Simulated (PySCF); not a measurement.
# How long does B3LYP take for C5H5F2NOS?

C5H5F2NOS (SMILES CSc1ncoc1C(F)F) has 15 atoms, and is taken here as neutral and with spin multiplicity 1. An NMR calculation at the B3LYP/pcSseg-1 level (202 basis functions) finished in 30 s in PySCF, on 1 thread of an Intel Xeon at 2.8 GHz. Every run below took under a minute.

Neighbour distances include: C–S 1.73 to 1.82 Å, C–F 1.36 Å, C–O 1.33 to 1.36 Å, C–N 1.29 to 1.37 Å. NMR calculations, computed with PySCF 2.14.0 (with in-house routines). Settings: pcSseg-1 (202 functions); density fitting. Each run used 1 thread of an Intel Xeon at 2.8 GHz.

| Method | Mean C shielding (ppm) | Mean H shielding (ppm) | HOMO–LUMO gap (eV) | Wall time | Notes |
| --- | --- | --- | --- | --- | --- |
| B97-D | 67.6 | 27.04 | 3.77 | 17 s | continuum solvent, methanol |
| B3LYP | 63.3 | 27.16 | 5.23 | 30 s | continuum solvent, benzene |

No cost ratio is given, since the runs differ in settings.

Times are wall-clock times, each measured once on a shared host, where other jobs can slow it. Results belong to these settings; their convergence is not shown here.
